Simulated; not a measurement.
# Timings for CH8N3OV: HF and r²SCAN

CH8N3OV has 14 atoms, and is taken here as neutral and with spin multiplicity 1. A run at the r²SCAN-D4/def2-SVP level (141 basis functions) finished in 6.6 s, on 2 threads of an Intel Xeon Platinum 8259CL (Cascade Lake). Every run below took under ten seconds.

Neighbour distances include: V–O 1.59 Å, V–N 1.74 to 2.08 Å, C–O 1.36 Å, N–N 1.38 to 1.40 Å. Single points, run with an electronic-structure code. Each run used 2 threads of an Intel Xeon Platinum 8259CL (Cascade Lake).
- r²SCAN-D4 (def2-SVP, 141 functions; no search from other starts): 6.6 s; energy −1225.77657 hartree, HOMO–LUMO gap 0.97 eV
- HF (STO-3G, 51 functions): 1.4 s; energy −1210.23865 hartree

No ratio is drawn from the two times, since the runs differ in settings.

The r²SCAN-D4/def2-SVP run was launched with `dft run input.yaml --threads 2 --pin off --max-ram 6090MiB --events-out events.jsonl --progress --plain --runs-dir runs`.

Times are wall-clock times, each measured once on a host shared with other jobs, which makes it rough. The times of the program are those of a development build of December 2026. Unless noted, its times include a search for a lower state from other starts. Results belong to these settings; their convergence is not shown here.
